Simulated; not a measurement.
# Timings for C3H11NSi: HF and r²SCAN

C3H11NSi (SMILES CC[SiH2]NC) has 16 atoms, and is taken here as neutral and with spin multiplicity 1. A run at the r²SCAN-D4/def2-SVP level (129 basis functions) finished in 2.2 s, on 2 threads of an Arm Neoverse V2.

Neighbour distances include: Si–N 1.72 Å, Si–C 1.90 Å, C–N 1.45 Å, C–C 1.52 Å. Single points, run with an electronic-structure code. Hardware for each run: 2 threads of an Arm Neoverse V2.

| Method | Basis | Energy (hartree) | Wall time | Notes |
| --- | --- | --- | --- | --- |
| r²SCAN-D4 | def2-SVP (129 functions) | −464.84114 | 2.2 s | no search from other starts |
| HF | STO-3G (40 functions) | −457.99646 | 0.16 s |  |

No cost ratio is given, since the runs differ in settings.

The r²SCAN-D4/def2-SVP run was launched with `dft run input.yaml --threads 2 --pin off --max-ram 4350MiB --events-out events.jsonl --progress --plain --runs-dir runs`.

Times are wall-clock times, each measured once on a host shared with other jobs, which makes it rough. The times of the program are those of a development build of December 2026. Unless noted, its times include a search for a lower state from other starts. Results belong to these settings; their convergence is not shown here.
